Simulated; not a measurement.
# CH3OS: results and run times by method

CH3OS has 6 atoms, and is taken here with a charge of +1 and with spin multiplicity 1. A run at the CCSD(T)/def2-TZVPP level (146 basis functions) finished in 9.0 s, on 2 threads of an AMD EPYC 9B14.

Neighbour distances: C–S 1.64 Å, C–O 1.42 Å, S–H 1.37 Å, O–H 0.98 to 0.99 Å. Single points, computed with an electronic-structure code. Settings: def2-TZVPP (146 functions). Hardware for each run: 2 threads of an AMD EPYC 9B14.
- PBE-D4: 0.75 s; energy −512.67152 hartree
- r²SCAN-D4: 1.5 s; energy −512.87670 hartree
- B3LYP-D4: 1.1 s; energy −512.98849 hartree
- PBE0-D4: 1.1 s; energy −512.69919 hartree, HOMO–LUMO gap 5.66 eV
- ωB97M-V: 2.7 s; energy −512.90333 hartree
- CCSD(T) (7 frozen orbitals): 9.0 s; energy −512.27890 hartree, correlation energy −0.61060 hartree

At the same numerical settings on the same kind of machine, ωB97M-V took about 1.8 times as long as r²SCAN-D4, and CCSD(T) about 6.0 times.

The CCSD(T) run was launched with `dft run in.yaml --threads 2 --pin off --events-out ev --progress --plain --max-ram 4352MiB`.

Each time is the wall time of a single run on a shared host, where other jobs can slow it. The program was a development build of December 2026, and later builds may differ in speed. Unless noted, its times include a search for a lower state from other starts. The results hold for the settings shown, and need not be converged.
